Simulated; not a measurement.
# What PBEsol and r²SCAN cost for TaPt2N3

The system is a crystal of composition TaPt2N3. A relaxation of cell and atoms at the r²SCAN+rVV10 level (6 atoms, 12×12×4 k mesh) took 4.7 min, on 2 threads of an Arm Neoverse V2. Every run below took under five minutes.

Starting cell: 6 atoms, space group P3m1, edges of 3.343, 3.343 and 8.231 Å, angles of 90°, 90° and 120°, 13.28 Å³ per atom. Relaxation of cell and atoms, computed with an electronic-structure code. Further output: fields on a grid. Settings: plane waves to 500 eV with PAW; a 12×12×4 k mesh; no spin polarisation. r²SCAN+rVV10 took 4.7 min on 2 threads of an Arm Neoverse V2. Result: relaxed volume 14.16 Å³/atom, no gap.

Starting cell: 6 atoms, space group P1, edges of 3.309, 3.328 and 8.259 Å, angles of 90.1°, 89.6° and 119.1°, 13.24 Å³ per atom. Relaxation of cell and atoms, run with an electronic-structure code. Settings: plane waves to 420 eV with PAW; a 6×6×2 k mesh; no spin polarisation. PBEsol took 2.5 min on 2 threads of an Arm Neoverse V2. Result: relaxed volume 12.99 Å³/atom, no gap.

The r²SCAN+rVV10 run was launched with `dft run input.yaml --threads 2 --pin off --max-ram 2211MiB --backend cpu --events-out ev --progress --plain --runs-dir out`.

Each time is the wall time of a single run on a host shared with other jobs, which makes it rough. The times of the program are those of a development build of December 2026. The results hold for the settings shown, and need not be converged.
